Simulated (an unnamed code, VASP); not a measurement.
# How long does HSE06 take for B2SbN?

The system is a crystal of composition B2SbN. A run at the HSE06 level (4 atoms, 4×4×4 k mesh) finished in 14 min in VASP, with 1 MPI rank on an AMD EPYC (Zen 5).

Cell: 4 atoms, space group R3m, edges of 5.643 Å, angles of 33.4°, 12.15 Å³ per atom. Single points with forces and stress, computed with VASP 6.6.1. Settings: plane waves to 520 eV with PAW (B, N, Sb); no spin polarisation.

| Method | k mesh | Gap (eV) | Pressure (GPa) | Largest force (eV/Å) | Wall time | Hardware |
| --- | --- | --- | --- | --- | --- | --- |
| PBE | 8×8×8 | none | 2.4 | 0.275 | 67 s | 1 MPI rank, AMD EPYC 9R45 (Zen 5) |
| r²SCAN | 8×8×8 | none | 0.8 | 0.071 | 4.7 min | 1 MPI rank, AMD EPYC 9R45 (Zen 5) |
| HSE06 | 4×4×4 | none | −3.3 | 0.216 | 14 min | 1 MPI rank, AMD EPYC (Zen 5) |

At the same numerical settings on the same kind of machine, r²SCAN took about 4.3 times as long as PBE. No ratio to PBE is drawn for HSE06, since the runs differ in hardware and settings. The times of r²SCAN and HSE06 include a first step with PBE, which took 60 s and 15 s.

Starting cell: 4 atoms, space group R3m, edges of 5.673 Å, angles of 33.3°, 12.24 Å³ per atom. Relaxation of cell and atoms, run with the unnamed code. Further output: fields on a grid. Settings: plane waves to 500 eV with PAW; an 8×8×8 k mesh; no spin polarisation; r²SCAN. Result: relaxed volume 12.15 Å³/atom, no gap.

Each step of the HSE06 run was launched with `mpirun -np 1 vasp_std > vasp.out`.

Times are wall-clock times, each measured once on a host shared with other jobs, which makes it rough. The unnamed code was a development build of December 2026. The 4×4×4 mesh is coarse, and a denser one would cost more. Results belong to these settings; their convergence is not shown here.
